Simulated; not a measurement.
# The cost of calculations on WH2O3Cl2

WH2O3Cl2 has 8 atoms, and is taken here as neutral and with spin multiplicity 3, which need not be its ground state. A run at the CCSD(T)/def2-SVP level (120 basis functions) finished in 3.2 min, on 2 threads of an Arm Neoverse V2. Every run below took under five minutes.

Neighbour distances: W–Cl 2.34 to 2.35 Å, W–O 1.84 to 1.89 Å, O–H 0.96 to 0.97 Å. Single points, run with an electronic-structure code. Settings: unrestricted; core potential. Each run used 2 threads of an Arm Neoverse V2.

| Method | Basis | Energy (hartree) | Correlation energy (hartree) | Wall time | Notes |
| --- | --- | --- | --- | --- | --- |
| MP2 | def2-TZVPP (261 functions) | −1212.93344 | −1.51428 | 59 s | 13 frozen orbitals |
| CCSD(T) | def2-SVP (120 functions) | −1211.95789 | −1.17849 | 3.2 min | 13 frozen orbitals |

No ratio is drawn from the two times, since the runs differ in settings.

Another geometry was used too. Neighbour distances: W–Cl 2.31 to 2.34 Å, W–O 1.68 to 1.90 Å, O–H 0.97 Å. Single point, run with an electronic-structure code. Settings: def2-SVPD (174 functions); unrestricted; core potential. PBE0 took 27 s on 2 threads of an Arm Neoverse V2. Result: energy −1213.48677 hartree.

The CCSD(T)/def2-SVP run was launched with `dft run input.yaml --threads 2 --pin off --max-ram 5220MiB --events-out events.jsonl --progress --plain --runs-dir runs`.

Each time is the wall time of a single run on a host shared with other jobs, which makes it rough. The times of the program are those of a development build of December 2026. Unless noted, its times include a search for a lower state from other starts. The results hold for the settings shown, and need not be converged.
